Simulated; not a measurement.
C10H22N2Sn: results and run times by method

C10H22N2Sn has 35 atoms, and is taken here as neutral and with spin multiplicity 3, which need not be its ground state. A run at the PBE0-D4/def2-TZVP level (554 basis functions) needed 6.5 s, on one NVIDIA H100 GPU and 2 threads of an AMD EPYC 7R13 (Zen 3). Every run below took under ten seconds.

Neighbour distances include: Sn–N 2.05 to 2.06 Å, Sn–C 2.15 to 2.16 Å, C–N 1.45 Å, C–C 1.54 to 1.55 Å. Single points, computed with an electronic-structure code. Settings: def2-TZVP (554 functions); unrestricted; no search from other starts; density fitting; core potential. Each run used one NVIDIA H100 GPU and 2 threads of an AMD EPYC 7R13 (Zen 3).

Method     Energy (hartree)  Wall time  Notes
PBE-D4     −717.48532        7.5 s      started from an earlier run
r²SCAN-D4  −717.91124        8.5 s      started from an earlier run
PBE0-D4    −717.54730        6.5 s

No ratio to PBE-D4 is drawn for r²SCAN-D4 or PBE0-D4, because of different settings or a start from an earlier run.

The PBE0-D4 run was launched with:
    dft run in.yaml --threads 2 --pin off --events-out ev --progress --plain --max-ram 20480MiB --backend cuda --devices 0, --max-vram 18GiB

Each time is the wall time of a single run on a host shared with other jobs, which makes it rough. Other jobs may have used the GPU too. The times of the program are those of a development build of December 2026. The results hold for the settings shown, and need not be converged.
